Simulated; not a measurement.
# The cost of calculations on C2H8GaN

C2H8GaN has 12 atoms, and is taken here with a charge of +1 and with spin multiplicity 2. A run at the CCSD(T)/def2-TZVPP level (253 basis functions) finished in 19 s, on one NVIDIA H100 GPU and 2 threads of an AMD EPYC 7R13 (Zen 3). Every run below took under a minute.

Neighbour distances include: Ga–C 1.97 Å, C–N 1.48 Å, C–C 1.51 Å, Ga–H 1.57 to 1.58 Å. Single points, computed with an electronic-structure code. Settings: unrestricted.

| Method | Basis | Energy (hartree) | Correlation energy (hartree) | Wall time | Hardware | Notes |
| --- | --- | --- | --- | --- | --- | --- |
| PBE-D4 | def2-TZVPP (253 functions) | −2059.88874 | – | 6.5 s | 2 threads, AMD EPYC 7R13 (Zen 3) |  |
| r²SCAN-D4 | def2-TZVPP (253 functions) | −2060.26602 | – | 14 s | 2 threads, AMD EPYC 7R13 (Zen 3) |  |
| B3LYP-D4 | def2-TZVPP (253 functions) | −2060.42402 | – | 11 s | 2 threads, AMD EPYC 7R13 (Zen 3) |  |
| PBE0-D4 | def2-TZVPP (253 functions) | −2059.94221 | – | 9.5 s | 2 threads, AMD EPYC 7R13 (Zen 3) |  |
| ωB97M-V | def2-TZVPP (253 functions) | −2060.16695 | – | 28 s | 2 threads, AMD EPYC 7R13 (Zen 3) |  |
| B2PLYP | def2-TZVPP (253 functions) | −2059.86135 | – | 25 s | 2 threads, AMD EPYC 7R13 (Zen 3) | 12 frozen orbitals |
| MP2 | def2-QZVPP (500 functions) | −2058.93349 | −1.05190 | 32 s | 1 × NVIDIA H100 + 2 threads, AMD EPYC 7R13 (Zen 3) | 12 frozen orbitals |
| CCSD(T) | def2-TZVPP (253 functions) | −2058.67664 | −0.84243 | 19 s | 1 × NVIDIA H100 + 2 threads, AMD EPYC 7R13 (Zen 3) | 12 frozen orbitals |

No ratio to PBE-D4/def2-TZVPP is drawn for the higher levels, because of different hardware or settings or searches for a lower state.

The CCSD(T)/def2-TZVPP run was launched with `dft run in.yaml --threads 2 --pin off --events-out ev --progress --plain --max-ram 32768MiB --backend cuda --devices 0, --max-vram 18GiB`.

Times are wall-clock times, each measured once on a host shared with other jobs, which makes it rough. Other jobs may have used the GPU too. The program was a development build of December 2026, and later builds may differ in speed. Unless noted, its times include a search for a lower state from other starts. The results hold for the settings shown, and need not be converged.
